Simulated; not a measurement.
# C3H7AlO2: results and run times by method

C3H7AlO2 (SMILES C[C]1([AlH][OH])CO1) has 13 atoms, and is taken here as neutral and with spin multiplicity 1. A geometry optimisation at the B3LYP-D4/6-31G level (72 basis functions) finished in 2.4 min, on 1 thread of an Arm Neoverse V1. Every run below took under five minutes.

Neighbour distances at the start include: Al–O 1.83 Å, Al–C 1.97 Å, C–O 1.38 to 1.42 Å, C–C 1.48 to 1.50 Å. Geometry optimisations, computed with an electronic-structure code.

| Method | Basis | Energy (hartree) | Dipole (D) | Wall time | Hardware |
| --- | --- | --- | --- | --- | --- |
| PBE-D4 | def2-SVP (123 functions) | −510.69091 | 3.45 | 31 s | 4 threads, Arm Neoverse V2 |
| B3LYP-D4 | 6-31G (72 functions) | −511.33048 | 3.46 | 2.4 min | 1 thread, Arm Neoverse V1 |

No ratio is drawn from the two times, since the runs differ in hardware and settings.

The B3LYP-D4/6-31G run was launched with `dft run input.yaml --threads 1 --pin off --max-ram 2048MiB --backend cpu --events-out ev --progress --plain --runs-dir out`.

Times are wall-clock times, each measured once on a shared host, where other jobs can slow it. The times of the program are those of a development build of December 2026. Unless noted, its times include a search for a lower state from other starts. The results hold for the settings shown, and need not be converged.
